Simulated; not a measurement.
# Timings for Al48O71: PBEsol and HSE06

The system is a supercell of composition Al48O71 with a charge of −1 per cell. A run at the HSE06 level (119 atoms, 1×1×1 shifted k mesh) needed 68 s, on one NVIDIA GB300 GPU and 8 threads of an Arm Neoverse V2. Every run below took under five minutes.

Cell: 119 atoms, edges of 9.548, 9.548 and 13.014 Å, angles of 90°, 90° and 120°, 8.63 Å³ per atom. Single point with forces, populations and analysis of states, computed with an electronic-structure code. Settings: plane waves to 420 eV with PAW; a 1×1×1 shifted k mesh; spin-polarised; symmetry off. HSE06 took 68 s on one NVIDIA GB300 GPU and 8 threads of an Arm Neoverse V2. Result: gap 1.94 eV, largest force 0.185 eV/Å, net moment 1.00 μB.

Starting cell: 119 atoms, edges of 9.548, 9.548 and 13.014 Å, angles of 90°, 90° and 120°, 8.63 Å³ per atom. Its atoms' positions may differ from those above. Relaxation of the atoms, run with an electronic-structure code. Further output: populations. Settings: plane waves to 420 eV with PAW; a 1×1×1 shifted k mesh; spin-polarised; symmetry off. PBEsol took 26 s on one NVIDIA GB300 GPU and 8 threads of an Arm Neoverse V2. Result: gap 0.75 eV, net moment 1.00 μB.

The HSE06 run was launched with `dft run in.yaml --threads 8 --pin off --max-ram 118750MiB --runs-dir r --events-out ev --progress --plain --backend cuda --devices 0,`.

Times are wall-clock times, each measured once on a shared host, where other jobs can slow it. Other jobs may have used the GPU too. The program was a development build of December 2026, and later builds may differ in speed. With spin, its times can include a search for a lower state. Gaps lie between the cell's highest filled and lowest empty level on the k mesh. The 1×1×1 mesh is coarse, and a denser one would cost more. The results hold for the settings shown, and need not be converged.
